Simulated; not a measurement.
# C3H7Sb at 11 levels of theory: results, times and hardware

C3H7Sb (SMILES [CH3][Sb]1[CH2][CH2]1) has 11 atoms, and is taken here as neutral and with spin multiplicity 1. A run at the CCSD(T)/def2-TZVPP level (241 basis functions) finished in 2.6 min, on 4 threads of an Arm Neoverse V1.

Neighbour distances: C–Sb 2.17 to 2.19 Å, C–C 1.47 Å, C–H 1.08 to 1.09 Å. Single points, computed with an electronic-structure code. Settings: core potential. Hardware for each run: 4 threads of an Arm Neoverse V1.

| Method | Basis | Energy (hartree) | Correlation energy (hartree) | HOMO–LUMO gap (eV) | Dipole (D) | Wall time | Notes |
| --- | --- | --- | --- | --- | --- | --- | --- |
| LDA | def2-TZVPP (241 functions) | −357.30532 | – | 4.16 | – | 1.2 s |  |
| BLYP-D4 | def2-TZVPP (241 functions) | −358.70101 | – | 4.07 | – | 2.0 s |  |
| B97M-V | def2-TZVPP (241 functions) | −358.80159 | – | 4.37 | – | 8.5 s |  |
| r²SCAN-D4 | def2-TZVPP (241 functions) | −358.82351 | – | 4.52 | 0.71 | 4.5 s | also forces |
| HSE06-D4 | def2-TZVPP (241 functions) | −358.65715 | – | 5.09 | – | 2.9 s |  |
| PBE0-D4 | def2-TZVPP (241 functions) | −358.66688 | – | 5.84 | – | 2.7 s |  |
| r²SCANh-D4 | def2-TZVPP (241 functions) | −358.80609 | – | 5.15 | – | 4.4 s |  |
| PBE-QIDH | def2-TZVPP (241 functions) | −358.44421 | – | – | – | 5.5 s | 7 frozen orbitals |
| MP2 | def2-QZVPP (463 functions) | −358.10685 | −1.15879 | – | – | 21 s | 7 frozen orbitals |
| RPA@PBE | def2-TZVPP (241 functions) | −358.26713 | −1.36914 | – | – | 6.0 s | 7 frozen orbitals |
| CCSD(T) | def2-TZVPP (241 functions) | −357.88198 | −0.94139 | – | – | 2.6 min | 7 frozen orbitals |

On like hardware and at like settings, PBE-QIDH/def2-TZVPP took about 4.6 times as long as LDA/def2-TZVPP, RPA@PBE/def2-TZVPP about 5.0 times and CCSD(T)/def2-TZVPP about 130 times. No ratio to LDA/def2-TZVPP is drawn for r²SCAN-D4/def2-TZVPP or MP2/def2-QZVPP, since the runs differ in settings.

The CCSD(T)/def2-TZVPP run was launched with `dft run in.yaml --threads 4 --pin off --events-out ev --progress --plain --max-ram 10444MiB`.

Each time is the wall time of a single run on a host shared with other jobs, which makes it rough. The times of the program are those of a development build of December 2026. Unless noted, its times include a search for a lower state from other starts. Results belong to these settings; their convergence is not shown here.
